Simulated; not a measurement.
# Timings for C3H12N2Si: r²SCAN and PBE0

C3H12N2Si (SMILES CC[Si](C)(N)N) has 18 atoms, and is taken here as neutral and with spin multiplicity 3, which need not be its ground state. A run at the PBE0/def2-SVPD level (220 basis functions) needed 14 s, on 4 threads of an Arm Neoverse V1.

Neighbour distances include: Si–N 1.74 Å, Si–C 1.89 Å, C–C 1.53 Å, N–H 1.01 to 1.02 Å. Single point, computed with an electronic-structure code. Settings: def2-SVPD (220 functions); unrestricted. PBE0 took 14 s on 4 threads of an Arm Neoverse V1. Result: energy −519.76924 hartree.

Another geometry was used too. Neighbour distances include: Si–N 1.73 Å, Si–C 1.91 Å, C–C 1.52 Å, N–H 1.01 Å. Single point, run with an electronic-structure code. Settings: def2-SVP (148 functions); unrestricted; no search from other starts. r²SCAN-D4 took 4.2 s on 4 threads of an Arm Neoverse V1. Result: energy −519.95496 hartree.

The PBE0/def2-SVPD run was launched with `dft run input.yaml --threads 4 --pin off --max-ram 7830MiB --events-out events.jsonl --progress --plain --runs-dir runs`.

Each time is the wall time of a single run on a shared host, where other jobs can slow it. The times of the program are those of a development build of December 2026. Unless noted, its times include a search for a lower state from other starts. Results belong to these settings; their convergence is not shown here.
